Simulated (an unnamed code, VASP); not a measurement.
# What r²SCAN cost for Sr3UO6

The system is a crystal of composition Sr3UO6. A run at the r²SCAN level (20 atoms, 5×4×3 k mesh) needed 2.7 min in the unnamed code, on 1 thread of an Intel Xeon 6975P-C (Granite Rapids).

Starting cell: 20 atoms, space group P2_1/c, edges of 6.013, 6.214 and 10.484 Å, angles of 90°, 124.8° and 90°, 16.09 Å³ per atom. Relaxation of the atoms, computed with VASP 6.6.1. Settings: plane waves to 640 eV with PAW (O, Sr_sv, U); a 5×4×3 k mesh; no spin polarisation; PBE. Result: gap 2.26 eV.

A busy host probably lengthened the run of PBE.

Cell: 20 atoms, space group P2_1/c, edges of 6.013, 6.214 and 10.484 Å, angles of 90°, 124.8° and 90°, 16.09 Å³ per atom. Single point with forces, stress, populations and field gradients, computed with the unnamed code. Settings: plane waves to 500 eV with PAW; a 5×4×3 k mesh; no spin polarisation. r²SCAN took 2.7 min on 1 thread of an Intel Xeon 6975P-C (Granite Rapids). Result: gap 2.47 eV, pressure 0.1 GPa, largest force 0.173 eV/Å.

The r²SCAN run was launched with `dft run input.yaml --threads 1 --pin off --max-ram 3072MiB --backend cpu --events-out ev --progress --plain --runs-dir out`.

Each time is the wall time of a single run on a host shared with other jobs, which makes it rough. The unnamed code was a development build of December 2026, and later builds may differ in speed. Gaps are read on the k mesh, which can miss the band edges. Results belong to these settings; their convergence is not shown here.
